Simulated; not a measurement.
# C3H9KN: results and run times by method

C3H9KN has 14 atoms, and is taken here with a charge of +1 and with spin multiplicity 1. A run at the r²SCAN-D4/def2-SVP level (125 basis functions) took 1.3 s, on 2 threads of an AMD EPYC 9R45 (Zen 5). Every run below took under ten seconds.

Neighbour distances include: K–N 2.76 Å, K–C 3.40 to 3.43 Å, C–N 1.47 Å, C–C 1.52 Å. Single points, run with an electronic-structure code. Each run used 2 threads of an AMD EPYC 9R45 (Zen 5).

| Method | Basis | Energy (hartree) | Wall time | Notes |
| --- | --- | --- | --- | --- |
| r²SCAN-D4 | def2-SVP (125 functions) | −773.92002 | 1.3 s | no search from other starts |
| HF | STO-3G (42 functions) | −764.25924 | 0.14 s |  |

No ratio is drawn from the two times, since the runs differ in settings.

The r²SCAN-D4/def2-SVP run was launched with `dft run input.yaml --threads 2 --pin off --max-ram 4350MiB --events-out events.jsonl --progress --plain --runs-dir runs`.

Times are wall-clock times, each measured once on a host shared with other jobs, which makes it rough. The times of the program are those of a development build of December 2026. Unless noted, its times include a search for a lower state from other starts. Results belong to these settings; their convergence is not shown here.
